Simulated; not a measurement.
C5H7Cl: results and run times by method

C5H7Cl (SMILES C=CC=C(C)Cl) has 13 atoms, and is taken here as neutral and with spin multiplicity 3, which need not be its ground state. A run at the PBE0/def2-SVPD level (183 basis functions) finished in 37 s, on 2 threads of an Intel Xeon at 2.5 GHz (Skylake/Cascade Lake).

Neighbour distances: C–Cl 1.76 Å, C–C 1.34 to 1.49 Å, C–H 1.09 to 1.10 Å. Single point, run with an electronic-structure code. Settings: def2-SVPD (183 functions); unrestricted. PBE0 took 37 s on 2 threads of an Intel Xeon at 2.5 GHz (Skylake/Cascade Lake). Result: energy −654.14275 hartree.

Another geometry was used too. Neighbour distances: C–Cl 1.74 Å, C–C 1.33 to 1.49 Å, C–H 1.08 to 1.09 Å. Single point, computed with an electronic-structure code. Settings: def2-SVP (123 functions); unrestricted; no search from other starts. r²SCAN-D4 took 4.2 s on 2 threads of an Intel Xeon at 2.7 GHz. Result: energy −654.36447 hartree.

The PBE0/def2-SVPD run was launched with:
    dft run input.yaml --threads 2 --pin off --max-ram 5220MiB --events-out events.jsonl --progress --plain --runs-dir runs

Times are wall-clock times, each measured once on a shared host, where other jobs can slow it. The program was a development build of December 2026, and later builds may differ in speed. Unless noted, its times include a search for a lower state from other starts. Results belong to these settings; their convergence is not shown here.
